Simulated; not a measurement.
# The cost of calculations on BSi2H6OCl

BSi2H6OCl (SMILES [SiH3]BO[SiH2]Cl) has 11 atoms, and is taken here as neutral and with spin multiplicity 1. A run at the r²SCAN-D4/def2-SVP level (112 basis functions) finished in 1.6 s, on 2 threads of an Intel Xeon Platinum 8488C (Sapphire Rapids).

Neighbour distances include: Si–Cl 2.01 Å, Si–O 1.61 Å, B–Si 1.98 Å, B–O 1.32 Å. Single points, run with an electronic-structure code. Hardware for each run: 2 threads of an Intel Xeon Platinum 8488C (Sapphire Rapids).

| Method | Basis | Energy (hartree) | HOMO–LUMO gap (eV) | Wall time | Notes |
| --- | --- | --- | --- | --- | --- |
| r²SCAN-D4 | def2-SVP (112 functions) | −1142.41887 | 4.61 | 1.6 s | no search from other starts |
| HF | STO-3G (43 functions) | −1127.61942 | – | 0.24 s |  |

No cost ratio is given, since the runs differ in settings.

The r²SCAN-D4/def2-SVP run was launched with `dft run input.yaml --threads 2 --pin off --max-ram 4350MiB --events-out events.jsonl --progress --plain --runs-dir runs`.

Each time is the wall time of a single run on a shared host, where other jobs can slow it. The times of the program are those of a development build of December 2026. Unless noted, its times include a search for a lower state from other starts. Results belong to these settings; their convergence is not shown here.
